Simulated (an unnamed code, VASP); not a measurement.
How long does B3LYP take for PdGe?

The system is a crystal of composition PdGe. A relaxation of cell and atoms at the B3LYP level (2 atoms, 4×4×4 k mesh) finished in 25 s in the unnamed code, on one NVIDIA H100 GPU and 2 threads of an AMD EPYC 7R13 (Zen 3). Every run below took under ten minutes.

Starting cell: 2 atoms, space group Pm-3m, edges of 3.172 Å, angles of 90°, 15.95 Å³ per atom. Relaxations of cell and atoms, run with the unnamed code. Settings: no spin polarisation.

Method   Basis        k mesh  Relaxed volume (Å³/atom)  Gap (eV)  Wall time  Hardware                                            Notes
PBE      PAW, 420 eV  8×8×8   15.99                     none      2.7 s      2 threads, Arm Neoverse V2
r²SCAN   PAW, 500 eV  8×8×8   15.53                     none      8.5 s      2 threads, Arm Neoverse V1
HF       PAW, 420 eV  4×4×4   16.20                     none      55 s       1 × NVIDIA H100 + 2 threads, AMD EPYC 7R13 (Zen 3)
B3LYP    PAW, 420 eV  4×4×4   16.08                     none      25 s       1 × NVIDIA H100 + 2 threads, AMD EPYC 7R13 (Zen 3)
PBE0     PAW, 420 eV  4×4×4   15.10                     none      54 s       1 × NVIDIA H100 + 2 threads, AMD EPYC 7R13 (Zen 3)  also fields on a grid
PBEsol0  PAW, 420 eV  4×4×4   14.67                     none      84 s       1 × NVIDIA H100 + 2 threads, AMD EPYC 7R13 (Zen 3)

No ratio to PBE is drawn for the higher levels, since the runs differ in hardware and settings.

The cell is the same as at the start above. Single points, computed with VASP 6.6.1. Settings: no spin polarisation.

Method    Basis                   k mesh  Gap (eV)  Pressure (GPa)  Hardware                                                 Notes
PBE       PAW (Ge_d, Pd), 500 eV  5×5×5   none      −1.4            1 MPI rank, Intel Xeon Platinum 8481C (Sapphire Rapids)
r²SCAN+U  PAW (Ge_d, Pd), 550 eV  8×8×8   none      −4.2            1 MPI rank, Intel Xeon                                   U = 1 eV on Pd
HF        PAW (Ge_d, Pd), 410 eV  4×4×4   none      0.9             1 MPI rank, Intel Xeon
PBE0      PAW (Ge_d, Pd), 410 eV  4×4×4   none      −7.7            1 MPI rank, Intel Xeon

Each step of the PBE0 (VASP) run was launched with:
    mpirun -np 1 vasp_std > vasp.out

Times are wall-clock times, each measured once on a shared host, where other jobs can slow it. Other jobs may have used the GPU too. The times of the unnamed code are those of a development build of December 2026. The 4×4×4 mesh is coarse, and a denser one would cost more. The results hold for the settings shown, and need not be converged.
